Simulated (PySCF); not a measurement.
# How long does r²SCAN take for C5H4OW?

C5H4OW has 11 atoms, and is taken here with a charge of +2 and with spin multiplicity 3, which need not be its ground state. A run at the r²SCAN level (136 basis functions) took 20 s in PySCF, on 4 threads of an Arm Neoverse V2, building on an earlier run. Every run below took under a minute.

Neighbour distances: W–C 1.97 to 2.51 Å, C–O 1.14 Å, C–C 1.38 to 1.49 Å, C–H 1.11 Å. Single points with forces, run with PySCF 2.14.0. Settings: W def2-SVP with ECP60, C def2-SVP, H def2-SVP, O def2-SVP (136 functions); unrestricted; density fitting; started from an earlier run. Each one ran with 4 threads of an Arm Neoverse V2.

| Method | Energy (hartree) | Wall time |
| --- | --- | --- |
| BLYP | −334.10794 | 9.3 s |
| M06-L | −334.20493 | 20 s |
| r²SCAN | −334.07649 | 20 s |

No ratio to BLYP is drawn for M06-L or r²SCAN, because of a start from an earlier run.

The r²SCAN run was launched with `OMP_NUM_THREADS=4 python run.py`.

Each time is the wall time of a single run on a host shared with other jobs, which makes it rough. Results belong to these settings; their convergence is not shown here.
